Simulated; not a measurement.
# The cost of calculations on AlBH2Cl

AlBH2Cl has 5 atoms, and is taken here as neutral and with spin multiplicity 2. A run at the CCSD(T)/def2-TZVPP level (143 basis functions) took 37 s, on 2 threads of an Arm Neoverse V1. Every run below took under a minute.

Neighbour distances: Al–Cl 2.11 Å, Al–B 2.03 Å, Al–H 1.58 Å, B–H 1.19 Å. Single points, computed with an electronic-structure code. Settings: def2-TZVPP (143 functions); unrestricted. Hardware for each run: 2 threads of an Arm Neoverse V1.

| Method | Energy (hartree) | Correlation energy (hartree) | Wall time | Notes |
| --- | --- | --- | --- | --- |
| PBE-D4 | −728.29729 | – | 4.4 s |  |
| r²SCAN-D4 | −728.59526 | – | 12 s |  |
| B3LYP-D4 | −728.72075 | – | 5.5 s |  |
| PBE0-D4 | −728.36756 | – | 5.5 s |  |
| ωB97M-V | −728.61166 | – | 29 s |  |
| CCSD(T) | −727.67204 | −0.38855 | 37 s | 11 frozen orbitals |

No ratio to PBE-D4 is drawn for the higher levels, because of different settings or searches for a lower state.

The CCSD(T) run was launched with `dft run in.yaml --threads 2 --pin off --events-out ev --progress --plain --max-ram 4352MiB`.

Times are wall-clock times, each measured once on a host shared with other jobs, which makes it rough. The program was a development build of December 2026, and later builds may differ in speed. Unless noted, its times include a search for a lower state from other starts. Results belong to these settings; their convergence is not shown here.
